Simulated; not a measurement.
# Timings for In31SiAs32H: r²SCAN and HSE06

The system is a supercell of composition In31SiAs32H with a charge of +1 per cell. A run at the HSE06 level (65 atoms, 1×1×1 shifted k mesh) finished in 1.7 min, on one NVIDIA GB200 GPU and 8 threads of an Arm Neoverse V2. Every run below took under five minutes.

Cell: 65 atoms, edges of 12.175 Å, angles of 90°, 27.76 Å³ per atom. Single points with forces, populations and analysis of states, computed with an electronic-structure code. Settings: a 1×1×1 shifted k mesh; spin-polarised; symmetry off. Hardware for each run: one NVIDIA GB200 GPU and 8 threads of an Arm Neoverse V2.
- r²SCAN (plane waves to 500 eV with PAW): 9.4 s; gap 0.46 eV, largest force 0.218 eV/Å, net moment 1.00 μB
- HSE06 (plane waves to 420 eV with PAW): 1.7 min; largest force 0.215 eV/Å

No ratio is drawn from the two times, since the runs differ in settings. At one k point in this cell, the results of HSE06 may be off.

The HSE06 run was launched with `dft run in.yaml --threads 8 --pin off --max-ram 118750MiB --runs-dir r --events-out ev --progress --plain --backend cuda --devices 0, --max-vram 170GiB`.

Times are wall-clock times, each measured once on a host shared with other jobs, which makes it rough. Other jobs may have used the GPU too. The program was a development build of December 2026, and later builds may differ in speed. With spin, its times can include a search for a lower state. Gaps lie between the cell's highest filled and lowest empty level on the k mesh. Results belong to these settings; their convergence is not shown here.
